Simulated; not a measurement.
# Timings for KCu4S3: PBE and r²SCAN

The system is a crystal of composition KCu4S3. A relaxation of cell and atoms at the r²SCAN level (8 atoms, 10×10×4 k mesh) took 4.4 min, on 1 thread of an Arm Neoverse V1.

Starting cell: 8 atoms, space group P4/mmm, edges of 3.843, 3.843 and 9.353 Å, angles of 90°, 17.27 Å³ per atom. Relaxations of cell and atoms, run with an electronic-structure code. Settings: a 10×10×4 k mesh; no spin polarisation.

| Method | Basis | Relaxed volume (Å³/atom) | Gap (eV) | Wall time | Hardware |
| --- | --- | --- | --- | --- | --- |
| PBE | PAW, 420 eV | 17.81 | none | 2.4 min | 1 thread, Arm Neoverse V2 |
| r²SCAN | PAW, 500 eV | 17.27 | none | 4.4 min | 1 thread, Arm Neoverse V1 |

No cost ratio is given, since the runs differ in hardware and settings.

The r²SCAN run was launched with `dft run input.yaml --threads 1 --pin off --max-ram 2560MiB --backend cpu --events-out ev --progress --plain --runs-dir out`.

Each time is the wall time of a single run on a shared host, where other jobs can slow it. The times of the program are those of a development build of December 2026. Results belong to these settings; their convergence is not shown here.
